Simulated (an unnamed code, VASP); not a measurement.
# How long does r²SCAN take for Hf12?

The system is an interface cell of composition Hf12. A relaxation of the atoms and part of the cell at the r²SCAN+rVV10 level (12 atoms, 21×21×3 k mesh) took 11 min in the unnamed code, on 4 threads of an Intel Xeon 6975P-C (Granite Rapids).

Starting cell: 12 atoms, edges of 3.186, 3.186 and 30.149 Å, angles of 90°, 90° and 120°. Relaxation of the atoms and part of the cell, run with the unnamed code. Settings: plane waves to 500 eV with PAW (an earlier set); a 21×21×3 k mesh; no spin polarisation. r²SCAN+rVV10 took 11 min on 4 threads of an Intel Xeon 6975P-C (Granite Rapids). Result: no gap.

Another structure of this composition: 12 atoms, edges of 3.207, 3.207 and 30.477 Å, angles of 90°, 90° and 120°. Single point with forces, stress and fields on a grid, computed with VASP 6.6.1. Settings: plane waves to 400 eV with PAW (Hf_pv); an 18×18×3 k mesh; no spin polarisation; PBE. Result: no gap.

The r²SCAN+rVV10 run was launched with `dft run input.yaml --threads 4 --pin off --max-ram 10240MiB --backend cpu --events-out ev --progress --plain --runs-dir out`.

Times are wall-clock times, each measured once on a shared host, where other jobs can slow it. The unnamed code was a development build of December 2026, and later builds may differ in speed. Results belong to these settings; their convergence is not shown here.
